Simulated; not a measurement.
BSiNH4F2: results and run times by method

BSiNH4F2 (SMILES BN[SiH](F)F) has 9 atoms, and is taken here as neutral and with spin multiplicity 1. A run at the CCSD(T)/def2-TZVPP level (222 basis functions) took 2.1 min, on 2 threads of an Intel Xeon Platinum 8488C (Sapphire Rapids). Every run below took under five minutes.

Neighbour distances include: Si–F 1.58 Å, Si–N 1.71 Å, B–N 1.40 Å, Si–H 1.47 Å. Single points, computed with an electronic-structure code. Hardware for each run: 2 threads of an Intel Xeon Platinum 8488C (Sapphire Rapids).

Method      Basis                       Energy (hartree)  Correlation energy (hartree)  HOMO–LUMO gap (eV)  Dipole (D)  Wall time  Notes
BLYP-D4     def2-TZVPP (222 functions)  −571.48122        –                             6.48                –           2.7 s
revPBE-D4   def2-TZVPP (222 functions)  −571.36977        –                             6.46                –           2.2 s
B97M-V      def2-TZVPP (222 functions)  −571.37409        –                             7.08                –           6.0 s
r²SCAN-D4   def2-TZVPP (222 functions)  −571.36491        –                             7.12                0.86        4.5 s      also forces
HSE06-D4    def2-TZVPP (222 functions)  −571.08730        –                             8.04                –           3.2 s
PBE0-D4     def2-TZVPP (222 functions)  −571.10701        –                             8.83                –           2.9 s
r²SCANh-D4  def2-TZVPP (222 functions)  −571.35007        –                             8.00                –           6.0 s
PBE-QIDH    def2-TZVPP (222 functions)  −570.99049        –                             –                   –           6.0 s      9 frozen orbitals
MP2         def2-QZVPP (418 functions)  −570.65189        −1.00428                      –                   –           25 s       9 frozen orbitals
RPA@PBE     def2-TZVPP (222 functions)  −571.02651        −1.46387                      –                   –           7.0 s      9 frozen orbitals
CCSD(T)     def2-TZVPP (222 functions)  −570.60533        −0.98130                      –                   –           2.1 min    9 frozen orbitals

At the same numerical settings on the same kind of machine, PBE-QIDH/def2-TZVPP took about 2.3 times as long as BLYP-D4/def2-TZVPP, RPA@PBE/def2-TZVPP about 2.6 times and CCSD(T)/def2-TZVPP about 46 times. No ratio to BLYP-D4/def2-TZVPP is drawn for r²SCAN-D4/def2-TZVPP or MP2/def2-QZVPP, since the runs differ in settings.

The CCSD(T)/def2-TZVPP run was launched with:
    dft run in.yaml --threads 2 --pin off --events-out ev --progress --plain --max-ram 4352MiB

Times are wall-clock times, each measured once on a shared host, where other jobs can slow it. The program was a development build of December 2026, and later builds may differ in speed. Unless noted, its times include a search for a lower state from other starts. Results belong to these settings; their convergence is not shown here.
